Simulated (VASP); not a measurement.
# What LDA and r²SCAN cost for CsZn4S3

The system is a crystal of composition CsZn4S3. A run at the r²SCAN level (8 atoms, 8×8×4 k mesh) finished in 11 min in VASP, with 1 MPI rank on an Intel Xeon.

Cell: 8 atoms, space group P4/mmm, edges of 4.181, 4.181 and 10.575 Å, angles of 90°, 23.11 Å³ per atom. Single point with forces, stress and fields on a grid, computed with VASP 6.6.1. Settings: plane waves to 520 eV with PAW (Cs_sv, S, Zn); an 8×8×4 k mesh; no spin polarisation. LDA took 6.5 min with 1 MPI rank on an AMD EPYC 7R13 (Zen 3). Result: no gap, pressure −2.5 GPa, largest force 0.154 eV/Å.

Another cell: 8 atoms, space group P4/mmm, edges of 4.121, 4.121 and 10.424 Å, angles of 90°, 22.13 Å³ per atom. Single point with forces and stress, run with VASP 6.6.1. Settings: plane waves to 520 eV with PAW (Cs_sv, S, Zn); an 8×8×4 k mesh; no spin polarisation. r²SCAN took 11 min with 1 MPI rank on an Intel Xeon. Result: no gap, pressure 2.9 GPa, largest force 0.692 eV/Å.

The forces show that the atoms are well away from equilibrium. The time of r²SCAN includes a first step with PBE, which took 3.0 min.

Each step of the r²SCAN run was launched with `mpirun -np 1 vasp_std > vasp.out`.

Each time is the wall time of a single run on a host shared with other jobs, which makes it rough. The results hold for the settings shown, and need not be converged.
